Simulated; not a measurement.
# Timings for Na3S: PBE, CCSD(T) and more

Na3S has 4 atoms, and is taken here with a charge of +1 and with spin multiplicity 3, which need not be its ground state. A run at the CCSD(T)/def2-TZVPP level (138 basis functions) needed 20 s, on 4 threads of an AMD EPYC 9R45 (Zen 5), building on an earlier run. Every run below took under a minute.

Neighbour distances: Na–S 2.62 to 2.83 Å, Na–Na 3.35 Å. Single points, run with an electronic-structure code. Settings: unrestricted; no search from other starts. Hardware for each run: 4 threads of an AMD EPYC 9R45 (Zen 5).

| Method | Basis | Energy (hartree) | Correlation energy (hartree) | Wall time | Notes |
| --- | --- | --- | --- | --- | --- |
| PBE-D4 | def2-TZVP (133 functions) | −884.42107 | – | 0.90 s | started from an earlier run |
| B97M-V | def2-TZVP (133 functions) | −884.71996 | – | 3.5 s | started from an earlier run |
| r²SCAN-D4 | def2-TZVP (133 functions) | −884.82326 | – | 2.8 s | started from an earlier run |
| HF | 6-31G (52 functions) | −882.95238 | – | 0.15 s |  |
| B3LYP-D4 | def2-TZVP (133 functions) | −885.00053 | – | 1.6 s | started from an earlier run |
| PBE0-D4 | def2-TZVP (133 functions) | −884.49881 | – | 1.8 s | started from an earlier run |
| ωB97X-V | def2-TZVP (133 functions) | −884.76759 | – | 6.5 s | started from an earlier run |
| B2PLYP | def2-TZVP (133 functions) | −884.60586 | – | 1.6 s | 8 frozen orbitals; started from an earlier run |
| MP2 | def2-TZVP (133 functions) | −883.65904 | −0.64082 | 0.60 s | 8 frozen orbitals; started from an earlier run |
| RPA@PBE | def2-TZVP (133 functions) | −884.00853 | −1.01896 | 1.2 s | 8 frozen orbitals; started from an earlier run |
| CCSD(T) | def2-TZVPP (138 functions) | −883.71241 | −0.69416 | 20 s | 8 frozen orbitals; started from an earlier run |

No ratio to PBE-D4/def2-TZVP is drawn for the higher levels, because of different settings or a start from an earlier run.

The CCSD(T)/def2-TZVPP run was launched with `dft run in.yaml --threads 4 --pin off --events-out ev --progress --plain --max-ram 3916MiB`.

Times are wall-clock times, each measured once on a host shared with other jobs, which makes it rough. The times of the program are those of a development build of December 2026. Results belong to these settings; their convergence is not shown here.
